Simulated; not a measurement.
What HF and r²SCAN cost for C2H3KTe

C2H3KTe has 7 atoms, and is taken here as neutral and with spin multiplicity 1. A run at the r²SCAN-D4/def2-SVP level (93 basis functions) needed 2.1 s, on 2 threads of an Arm Neoverse V1.

Neighbour distances: K–Te 3.22 Å, C–C 1.19 Å, Te–H 1.71 Å, C–H 1.05 Å. No bond of normal length joins C2H2 and KHTe, which come within 2.87 Å. Single points, run with an electronic-structure code. Each run used 2 threads of an Arm Neoverse V1.

Method     Basis                    Energy (hartree)  Wall time  Notes
r²SCAN-D4  def2-SVP (93 functions)  −945.79216        2.1 s      no search from other starts; core potential
HF         STO-3G (53 functions)    −7216.69250       0.38 s

No cost ratio is given, since the runs differ in settings.

The r²SCAN-D4/def2-SVP run was launched with:
    dft run input.yaml --threads 2 --pin off --max-ram 4350MiB --events-out events.jsonl --progress --plain --runs-dir runs

Times are wall-clock times, each measured once on a host shared with other jobs, which makes it rough. The times of the program are those of a development build of December 2026. Unless noted, its times include a search for a lower state from other starts. Results belong to these settings; their convergence is not shown here.
